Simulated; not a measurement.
# Timings for C3H5S: PBE, CCSD(T) and more

C3H5S has 9 atoms, and is taken here with a charge of +1 and with spin multiplicity 1. A run at the CCSD(T)/def2-TZVPP level (205 basis functions) needed 59 s, on 2 threads of an Arm Neoverse V1.

Neighbour distances: C–S 1.81 to 1.87 Å, C–C 1.31 to 1.43 Å, S–H 1.35 Å, C–H 1.08 to 1.09 Å. Single points, computed with an electronic-structure code. Settings: def2-TZVPP (205 functions). Hardware for each run: 2 threads of an Arm Neoverse V1.

| Method | Energy (hartree) | Correlation energy (hartree) | HOMO–LUMO gap (eV) | Wall time | Notes |
| --- | --- | --- | --- | --- | --- |
| PBE-D4 | −514.90879 | – | – | 2.0 s |  |
| r²SCAN-D4 | −515.13108 | – | – | 4.5 s |  |
| B3LYP-D4 | −515.25840 | – | – | 2.9 s |  |
| PBE0-D4 | −514.95067 | – | 7.28 | 3.0 s |  |
| ωB97M-V | −515.14650 | – | – | 9.0 s |  |
| CCSD(T) | −514.49183 | −0.71916 | – | 59 s | 8 frozen orbitals |

On like hardware and at like settings, r²SCAN-D4 took about 2.2 times as long as PBE-D4, ωB97M-V about 4.4 times and CCSD(T) about 29 times.

The CCSD(T) run was launched with `dft run in.yaml --threads 2 --pin off --events-out ev --progress --plain --max-ram 4352MiB`.

Each time is the wall time of a single run on a host shared with other jobs, which makes it rough. The program was a development build of December 2026, and later builds may differ in speed. Unless noted, its times include a search for a lower state from other starts. The results hold for the settings shown, and need not be converged.
